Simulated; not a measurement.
The cost of calculations on ZnB15As16

The system is a supercell of composition ZnB15As16 with a charge of −1 per cell. A run at the HSE06 level (32 atoms, 1×1×1 shifted k mesh) took 43 s, on one NVIDIA H100 GPU and 2 threads of an AMD EPYC 7R13 (Zen 3), building on an earlier run.

Cell: 32 atoms, edges of 8.330 Å, angles of 109.5°, 13.90 Å³ per atom. Single points with forces, computed with an electronic-structure code. Settings: a 1×1×1 shifted k mesh; no spin polarisation. Each run used one NVIDIA H100 GPU and 2 threads of an AMD EPYC 7R13 (Zen 3).

Method  Basis                         Gap (eV)  Largest force (eV/Å)  Wall time  Notes
PBE     PAW (an earlier set), 550 eV  2.52      0.004                 19 s
r²SCAN  PAW (an earlier set), 500 eV  2.81      0.152                 23 s
HSE06   PAW (an earlier set), 420 eV  –         0.060                 43 s       started from an earlier run; also populations and analysis of states

No ratio to PBE is drawn for r²SCAN or HSE06, since the runs differ in settings. At one k point in this cell, the results of HSE06 may be off. A busy host probably lengthened the runs of PBE, r²SCAN and HSE06.

Times are wall-clock times, each measured once on a shared host, where other jobs can slow it. Other jobs may have used the GPU too. The times of the program are those of a development build of December 2026. Gaps lie between the cell's highest filled and lowest empty level on the k mesh. The 1×1×1 mesh is coarse, and a denser one would cost more. Results belong to these settings; their convergence is not shown here.
